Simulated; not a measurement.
# Timings for C4H5BOS: r²SCAN, CCSD(T) and more

C4H5BOS (SMILES Bc1coc(S)c1) has 12 atoms, and is taken here as neutral and with spin multiplicity 1. A run at the CCSD(T)/def2-SVP level (127 basis functions) needed 17 s, on 2 threads of an Intel Xeon Platinum 8488C (Sapphire Rapids).

Neighbour distances include: C–S 1.74 Å, C–O 1.34 to 1.38 Å, C–C 1.37 to 1.45 Å, B–C 1.53 Å. Single points, run with an electronic-structure code. Hardware for each run: 2 threads of an Intel Xeon Platinum 8488C (Sapphire Rapids).
- MP2 (def2-TZVPP, 298 functions; 11 frozen orbitals): 10 s; energy −652.65645 hartree, correlation energy −1.13188 hartree
- CCSD(T) (def2-SVP, 127 functions; 11 frozen orbitals): 17 s; energy −652.09668 hartree, correlation energy −0.99862 hartree

No cost ratio is given, since the runs differ in settings.

Another geometry was used too. Neighbour distances include: C–S 1.75 Å, C–O 1.34 to 1.35 Å, C–C 1.36 to 1.44 Å, B–C 1.53 Å. Single point, run with an electronic-structure code. Settings: def2-SVP (127 functions); no search from other starts. r²SCAN-D4 took 1.8 s on 2 threads of an Intel Xeon Platinum 8488C (Sapphire Rapids). Result: energy −653.16758 hartree, HOMO–LUMO gap 3.05 eV.

The CCSD(T)/def2-SVP run was launched with `dft run input.yaml --threads 2 --pin off --max-ram 5220MiB --events-out events.jsonl --progress --plain --runs-dir runs`.

Times are wall-clock times, each measured once on a shared host, where other jobs can slow it. The times of the program are those of a development build of December 2026. Unless noted, its times include a search for a lower state from other starts. The results hold for the settings shown, and need not be converged.
